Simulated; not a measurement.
# Timings for GaAlSiH2O: r²SCAN, CCSD(T) and more

GaAlSiH2O has 6 atoms, and is taken here as neutral and with spin multiplicity 1. A run at the CCSD(T)/def2-TZVP level (165 basis functions) needed 34 s, on 2 threads of an Arm Neoverse V1. Every run below took under a minute.

Neighbour distances include: Ga–Si 2.68 Å, Ga–O 1.94 Å, Al–Si 2.45 Å, Si–O 1.85 Å. Single points, computed with an electronic-structure code. Each one ran with 2 threads of an Arm Neoverse V1.
- r²SCAN-D4 (def2-SVP, 92 functions; no search from other starts): 1.8 s; energy −2532.64749 hartree
- HF (STO-3G, 43 functions): 0.95 s; energy −2500.44048 hartree

No ratio is drawn from the two times, since the runs differ in settings.

Another geometry was used too. Neighbour distances include: Ga–Si 2.70 Å, Ga–O 2.05 Å, Al–Si 2.49 Å, Si–O 1.77 Å. Single point, computed with an electronic-structure code. Settings: def2-TZVP (165 functions). CCSD(T) (20 frozen orbitals) took 34 s on 2 threads of an Arm Neoverse V1. Result: energy −2530.86616 hartree, correlation energy −0.67288 hartree.

The CCSD(T)/def2-TZVP run was launched with `dft run input.yaml --threads 2 --pin off --max-ram 4350MiB --events-out events.jsonl --progress --plain --runs-dir runs`.

Each time is the wall time of a single run on a shared host, where other jobs can slow it. The times of the program are those of a development build of December 2026. Unless noted, its times include a search for a lower state from other starts. The results hold for the settings shown, and need not be converged.
